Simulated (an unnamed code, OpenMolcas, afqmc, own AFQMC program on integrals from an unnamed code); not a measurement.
# Timings for GeH2O: PBE and more

GeH2O has 4 atoms, and is taken here as neutral and with spin multiplicity 1.

Neighbour distances: Ge–O 1.79 Å, Ge–H 1.60 Å, O–H 0.96 Å. The geometry need not be a minimum. Single points, run with the unnamed code.

| Method | Basis | Energy (hartree) | Correlation energy (hartree) | HOMO–LUMO gap (eV) | Wall time | Hardware | Notes |
| --- | --- | --- | --- | --- | --- | --- | --- |
| PBE | cc-pVDZ (51 functions) | −2152.99435 | – | 2.54 | 0.51 s | 1 thread, AMD EPYC 7R13 (Zen 3) |  |
| r²SCAN | cc-pVDZ (51 functions) | −2153.33829 | – | – | 1.2 s | 1 thread, AMD EPYC 7R13 (Zen 3) |  |
| HF | cc-pVDZ (51 functions) | −2151.35413 | – | – | 0.85 s | 1 thread, AMD EPYC 7R13 (Zen 3) | unrestricted |
| B3LYP | cc-pVDZ (51 functions) | −2153.43919 | – | – | 0.91 s | 1 thread, AMD EPYC 7R13 (Zen 3) |  |
| PBE0 | cc-pVDZ (51 functions) | −2153.04454 | – | 4.48 | 0.91 s | 1 thread, AMD EPYC 7R13 (Zen 3) |  |
| ωB97M-V | cc-pVDZ (51 functions) | −2153.24966 | – | 8.64 | 3.1 s | 1 thread, AMD EPYC 7R13 (Zen 3) |  |
| B2PLYP | cc-pVDZ (51 functions) | −2152.90801 | – | – | 1.3 s | 1 thread, AMD EPYC 7R13 (Zen 3) | 15 frozen orbitals |
| MP2 | def2-SVPD (77 functions) | −2151.35783 | −0.28910 | – | 1.8 s | 1 thread, Arm Neoverse V2 | 15 frozen orbitals; also forces |
| RPA@PBE | cc-pVDZ (51 functions) | −2151.77284 | −0.45179 | – | 1.1 s | 1 thread, AMD EPYC 7R13 (Zen 3) | 15 frozen orbitals |
| MRCISD+Q(2,2) | cc-pVDZ (51 functions) | −2151.65328 | – | – | 2.3 s | 1 thread, AMD EPYC 7R13 (Zen 3) | frozen core |
| SC-NEVPT2(2,2) | cc-pVDZ (51 functions) | −2151.62775 | – | – | 2.0 s | 1 thread, AMD EPYC 7R13 (Zen 3) | frozen core |
| CCSD(T) | cc-pVDZ (51 functions) | −2151.65659 | −0.30245 | – | 0.76 s | 1 thread, AMD EPYC 7R13 (Zen 3) | 15 frozen orbitals |
| CCSD(T) | def2-QZVPP (206 functions) | −2151.86994 | −0.40031 | – | 33 s | 1 thread, Arm Neoverse V1 | 15 frozen orbitals |
| BCCD(T) | cc-pVDZ (51 functions) | −2151.65670 | −0.30257 | – | 1.1 s | 1 thread, AMD EPYC 7R13 (Zen 3) | 15 frozen orbitals |
| CCSDT(Q) | cc-pVDZ (51 functions) | −2151.65820 | −0.30406 | – | 5.5 s | 1 thread, AMD EPYC 7R13 (Zen 3) | 15 frozen orbitals |
| CCSDTQ | cc-pVDZ (51 functions) | −2151.65806 | −0.30392 | – | 11 s | 1 × NVIDIA H100 + 2 threads, AMD EPYC 7R13 (Zen 3) | 15 frozen orbitals |

With matching settings and hardware, SC-NEVPT2(2,2)/cc-pVDZ took about 1.7 times as long as r²SCAN/cc-pVDZ, BCCD(T)/cc-pVDZ about as long and CCSDT(Q)/cc-pVDZ about 4.7 times. No ratio to r²SCAN/cc-pVDZ is drawn for some of the others, because of different hardware or settings or a very short run. CCSDTQ/cc-pVDZ lies 1.47 millihartree below CCSD(T)/cc-pVDZ.

The geometry is the same as above. Single points, computed with afqmc (an in-house AFQMC program). Settings: 12 correlated electrons; integrals made beforehand.

| Method | Basis | Energy (hartree) | Hardware | Notes |
| --- | --- | --- | --- | --- |
| AFQMC/HF | cc-pVDZ (51 functions) | −2151.66044 | 1 thread, Intel Xeon 6975P-C (Granite Rapids) | phaseless, with the HF trial state; statistical error 2.98 millihartree |
| AFQMC/HF | cc-pVTZ (101 functions) | −2151.83954 | 1 × NVIDIA H100 + 2 threads, AMD EPYC 7R13 (Zen 3) | phaseless, with the HF trial state; statistical error 1.03 millihartree |

Another geometry was used too. Neighbour distances: Ge–O 1.76 Å, Ge–H 1.65 Å, O–H 0.96 Å. Single points, computed with OpenMolcas 26.06. Each run used 1 thread of an Arm Neoverse V1.

| Method | Basis | Energy (hartree) | Correlation energy (hartree) | HOMO–LUMO gap (eV) | Dipole (D) | Notes |
| --- | --- | --- | --- | --- | --- | --- |
| HF | def2-SVP (56 functions) | −2151.05641 | – | 10.09 | 1.60 | also forces |
| PBE0 | def2-SVP (56 functions) | −2152.74982 | – | 4.45 | 1.55 | also forces |
| MP2 | ANO-R2 (132 functions) | −2173.93690 | −0.67157 | – | – | 11 frozen orbitals; sfX2C |
| CISD | ANO-S-VDZP (51 functions) | −2151.71375 | −0.28944 | – | – | 10 frozen orbitals |

Neighbour distances at the start: Ge–O 1.81 Å, Ge–H 1.50 Å, O–H 0.89 Å. Geometry optimisations, computed with the unnamed code. Settings: def2-SVP (56 functions).

| Method | Energy (hartree) | Dipole (D) | Wall time | Hardware |
| --- | --- | --- | --- | --- |
| PBE | −2152.70388 | 1.46 | 12 s | 1 thread, Intel Xeon at 2.5 GHz (Skylake/Cascade Lake) |
| PBE0 | −2152.75208 | 1.40 | 6.5 s | 1 × NVIDIA H100 + 1 thread, AMD EPYC 7R13 (Zen 3) |

No ratio is drawn from the two times, since the runs differ in hardware and settings.

The AFQMC/HF/cc-pVTZ run was launched with `afqmc ham --method phaseless --trial hf --walkers 1600 --populations 20 --least-time 40 --time-step 0.005 --steps-per-block 20 --equilibration-blocks 112 --max-blocks 4000 --target-error 0.0010500000000000002 --factor-cut 1e-05 --seed 2108 --taylor-order 6`.

Each time is the wall time of a single run on a host shared with other jobs, which makes it rough. Other jobs may have used the GPU too. The times of the unnamed code are those of a development build of December 2026. Unless noted, its times include a search for a lower state from other starts. Results belong to these settings; their convergence is not shown here.
